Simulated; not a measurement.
How long does r²SCAN take for CHF2Sn?

CHF2Sn (SMILES [CH]=[Sn]([F])[F]) has 5 atoms, and is taken here as neutral and with spin multiplicity 2. A run at the r²SCAN-D4/def2-SVP level (73 basis functions) finished in 7.2 s, on 1 thread of an AMD EPYC (Zen 3). Every run below took under a minute.

Neighbour distances: Sn–F 2.05 to 2.06 Å, Sn–C 2.16 Å, C–H 1.11 Å. Single points, run with an electronic-structure code. Settings: unrestricted. Hardware for each run: 1 thread of an AMD EPYC (Zen 3).

Method     Basis                    Energy (hartree)  Wall time  Notes
r²SCAN-D4  def2-SVP (73 functions)  −452.35607        7.2 s      no search from other starts; core potential
HF         STO-3G (43 functions)    −6197.17134       13 s

No ratio is drawn from the two times, since the runs differ in settings. ⟨S²⟩ of the unrestricted determinant reaches 1.76, against 0.75 for a pure spin state.

The r²SCAN-D4/def2-SVP run was launched with:
    dft run input.yaml --threads 1 --pin off --max-ram 2610MiB --events-out events.jsonl --progress --plain --runs-dir runs

Times are wall-clock times, each measured once on a shared host, where other jobs can slow it. The program was a development build of December 2026, and later builds may differ in speed. Unless noted, its times include a search for a lower state from other starts. The results hold for the settings shown, and need not be converged.
